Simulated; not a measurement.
# What LDA and CCSD(T) cost for C2H7BOSi

C2H7BOSi (SMILES B[SiH2]OC=C) has 12 atoms, and is taken here as neutral and with spin multiplicity 1. A run at the CCSD(T)/def2-TZVPP level (264 basis functions) finished in 2.4 min, on 4 threads of an Arm Neoverse V2. Every run below took under five minutes.

Neighbour distances include: Si–O 1.66 Å, B–Si 2.00 Å, C–O 1.35 Å, C–C 1.32 Å. Single points, computed with an electronic-structure code. Each run used 4 threads of an Arm Neoverse V2.

| Method | Basis | Energy (hartree) | Correlation energy (hartree) | HOMO–LUMO gap (eV) | Dipole (D) | Wall time | Notes |
| --- | --- | --- | --- | --- | --- | --- | --- |
| LDA | def2-TZVPP (264 functions) | −467.27523 | – | 1.91 | – | 1.2 s |  |
| revPBE-D4 | def2-TZVPP (264 functions) | −469.93675 | – | 2.05 | – | 1.8 s |  |
| B97M-V | def2-TZVPP (264 functions) | −469.94762 | – | 2.44 | – | 9.0 s |  |
| r²SCAN-D4 | def2-TZVPP (264 functions) | −469.89875 | – | 2.55 | 1.23 | 4.8 s | also forces |
| BHLYP-D4 | def2-TZVPP (264 functions) | −469.94634 | – | 6.30 | – | 2.8 s |  |
| HSE06-D4 | def2-TZVPP (264 functions) | −469.67749 | – | 3.39 | – | 3.0 s |  |
| PBE0-D4 | def2-TZVPP (264 functions) | −469.69497 | – | 4.18 | – | 2.6 s |  |
| PBE-QIDH | def2-TZVPP (264 functions) | −469.57533 | – | – | – | 5.5 s | 9 frozen orbitals |
| MP2 | def2-QZVPP (508 functions) | −469.19655 | −0.83039 | – | – | 22 s | 9 frozen orbitals |
| RPA@PBE | def2-TZVPP (264 functions) | −469.61954 | −1.33136 | – | – | 5.5 s | 9 frozen orbitals |
| CCSD(T) | def2-TZVPP (264 functions) | −469.20907 | −0.86063 | – | – | 2.4 min | 9 frozen orbitals |

With matching settings and hardware, PBE-QIDH/def2-TZVPP took about 4.6 times as long as LDA/def2-TZVPP, RPA@PBE/def2-TZVPP about 4.6 times and CCSD(T)/def2-TZVPP about 120 times. No ratio to LDA/def2-TZVPP is drawn for r²SCAN-D4/def2-TZVPP or MP2/def2-QZVPP, since the runs differ in settings.

The CCSD(T)/def2-TZVPP run was launched with `dft run in.yaml --threads 4 --pin off --events-out ev --progress --plain --max-ram 10444MiB`.

Times are wall-clock times, each measured once on a shared host, where other jobs can slow it. The times of the program are those of a development build of December 2026. Unless noted, its times include a search for a lower state from other starts. Results belong to these settings; their convergence is not shown here.
